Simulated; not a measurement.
# The cost of calculations on C2FNa

C2FNa (SMILES [C]=[C](F)[Na]) has 4 atoms, and is taken here as neutral and with spin multiplicity 3, which need not be its ground state. A run at the r²SCAN-D4/def2-SVP level (57 basis functions) took 1.9 s, on 2 threads of an Arm Neoverse V1.

Neighbour distances: Na–C 2.43 Å, C–F 1.41 Å, C–C 1.26 Å. Single points, run with an electronic-structure code. Settings: unrestricted. Each run used 2 threads of an Arm Neoverse V1.
- r²SCAN-D4 (def2-SVP, 57 functions; no search from other starts): 1.9 s; energy −337.80584 hartree
- HF (STO-3G, 24 functions): 0.12 s; energy −332.45441 hartree

No cost ratio is given, since the runs differ in settings. ⟨S²⟩ of the unrestricted determinant reaches 2.30, against 2.00 for a pure spin state.

The r²SCAN-D4/def2-SVP run was launched with `dft run input.yaml --threads 2 --pin off --max-ram 4350MiB --events-out events.jsonl --progress --plain --runs-dir runs`.

Times are wall-clock times, each measured once on a host shared with other jobs, which makes it rough. The program was a development build of December 2026, and later builds may differ in speed. Unless noted, its times include a search for a lower state from other starts. The results hold for the settings shown, and need not be converged.
